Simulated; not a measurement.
# How long does r²SCAN take for C5H9NO2?

C5H9NO2 (SMILES C=C(NC=O)OCC) has 17 atoms, and is taken here as neutral and with spin multiplicity 1. A run at the r²SCAN-D4/def2-SVP level (157 basis functions) took 2.2 s, on 4 threads of an Arm Neoverse V1. Every run below took under ten seconds.

Neighbour distances include: C–O 1.20 to 1.42 Å, C–N 1.35 to 1.40 Å, C–C 1.33 to 1.52 Å, N–H 1.01 Å. Single points, computed with an electronic-structure code. Each run used 4 threads of an Arm Neoverse V1.

| Method | Basis | Energy (hartree) | Wall time | Notes |
| --- | --- | --- | --- | --- |
| r²SCAN-D4 | def2-SVP (157 functions) | −400.61517 | 2.2 s | no search from other starts |
| HF | STO-3G (49 functions) | −393.63457 | 0.24 s |  |

No ratio is drawn from the two times, since the runs differ in settings.

The r²SCAN-D4/def2-SVP run was launched with `dft run input.yaml --threads 4 --pin off --max-ram 7830MiB --events-out events.jsonl --progress --plain --runs-dir runs`.

Times are wall-clock times, each measured once on a host shared with other jobs, which makes it rough. The program was a development build of December 2026, and later builds may differ in speed. Unless noted, its times include a search for a lower state from other starts. The results hold for the settings shown, and need not be converged.
